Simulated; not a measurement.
# What PBE and r²SCAN cost for EuBi

The system is a crystal of composition EuBi. A run at the r²SCAN level (2 atoms, 8×8×8 k mesh) needed 29 s, on 2 threads of an AMD EPYC 7R43 (Zen 3). Every run below took under a minute.

Cell: 2 atoms, space group F-43m, edges of 5.248 Å, angles of 60°, 51.10 Å³ per atom. Single points with forces, stress and populations, run with an electronic-structure code. Settings: an 8×8×8 k mesh; spin-polarised. Each one ran with 2 threads of an AMD EPYC 7R43 (Zen 3).
- PBE (plane waves to 420 eV with PAW): 11 s; no gap, pressure 0.0 GPa, net moment 6.00 μB
- r²SCAN (plane waves to 500 eV with PAW; also fields on a grid): 29 s; no gap, pressure −0.2 GPa, net moment 6.00 μB

No cost ratio is given, since the runs differ in settings.

The r²SCAN run was launched with `dft run input.yaml --threads 2 --pin off --max-ram 2662MiB --backend cpu --events-out ev --progress --plain --runs-dir out`.

Each time is the wall time of a single run on a shared host, where other jobs can slow it. The program was a development build of December 2026, and later builds may differ in speed. With spin, its times can include a search for a lower state. Results belong to these settings; their convergence is not shown here.
